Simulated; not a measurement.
# How long does CCSD(T) take for C4H4N2O2?

C4H4N2O2 (SMILES O=C(O)c1cn[nH]c1) has 12 atoms, and is taken here as neutral and with spin multiplicity 1. A run at the CCSD(T)/def2-SVP level (132 basis functions) finished in 28 s, on 4 threads of an Arm Neoverse V1. Every run below took under a minute.

Neighbour distances include: C–O 1.21 to 1.36 Å, N–N 1.35 Å, C–N 1.33 to 1.35 Å, C–C 1.39 to 1.46 Å. Single points, computed with an electronic-structure code. Each one ran with 4 threads of an Arm Neoverse V1.
- MP2 (def2-TZVPP, 304 functions; 8 frozen orbitals): 7.5 s; energy −414.07280 hartree, correlation energy −1.48860 hartree
- CCSD(T) (def2-SVP, 132 functions; 8 frozen orbitals): 28 s; energy −413.38085 hartree, correlation energy −1.27639 hartree

No ratio is drawn from the two times, since the runs differ in settings.

Another geometry was used too. Neighbour distances include: C–O 1.20 to 1.35 Å, N–N 1.33 Å, C–N 1.31 to 1.34 Å, C–C 1.39 to 1.46 Å. Single point, run with an electronic-structure code. Settings: def2-SVP (132 functions); no search from other starts. r²SCAN-D4 took 1.8 s on 4 threads of an Arm Neoverse V1. Result: energy −414.26359 hartree.

The CCSD(T)/def2-SVP run was launched with `dft run input.yaml --threads 4 --pin off --max-ram 7830MiB --events-out events.jsonl --progress --plain --runs-dir runs`.

Each time is the wall time of a single run on a shared host, where other jobs can slow it. The program was a development build of December 2026, and later builds may differ in speed. Unless noted, its times include a search for a lower state from other starts. Results belong to these settings; their convergence is not shown here.
